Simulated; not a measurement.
# The cost of calculations on In11Al5Sb5As11

The system is an interface cell of composition In11Al5Sb5As11. A run at the HSE06 level (32 atoms, 4×3×1 k mesh) finished in 40 s, on one NVIDIA GB200 GPU and 8 threads of an Arm Neoverse V2. Every run below took under a minute.

Cell: 32 atoms, edges of 4.304, 6.087 and 34.611 Å, angles of 90°. Single point with forces, populations and analysis of states, run with an electronic-structure code. Settings: plane waves to 420 eV with PAW; a 4×3×1 k mesh; no spin polarisation. HSE06 took 40 s on one NVIDIA GB200 GPU and 8 threads of an Arm Neoverse V2. Result: gap 0.62 eV, largest force 0.054 eV/Å.

Another structure of this composition, at the start: 32 atoms, edges of 4.304, 6.087 and 34.651 Å, angles of 90°. Relaxation of the atoms and part of the cell, run with an electronic-structure code. Further output: populations. Settings: plane waves to 420 eV with PAW; a 6×4×1 k mesh; no spin polarisation. PBEsol took 9.6 s on one NVIDIA GB200 GPU and 8 threads of an Arm Neoverse V2. Result: gap 0.01 eV.

The HSE06 run was launched with `dft run in.yaml --threads 8 --pin off --max-ram 118750MiB --runs-dir r --events-out ev --progress --plain --backend cuda --devices 0, --max-vram 170GiB`.

Times are wall-clock times, each measured once on a host shared with other jobs, which makes it rough. Other jobs may have used the GPU too. The program was a development build of December 2026, and later builds may differ in speed. Gaps lie between the cell's highest filled and lowest empty level on the k mesh. Results belong to these settings; their convergence is not shown here.
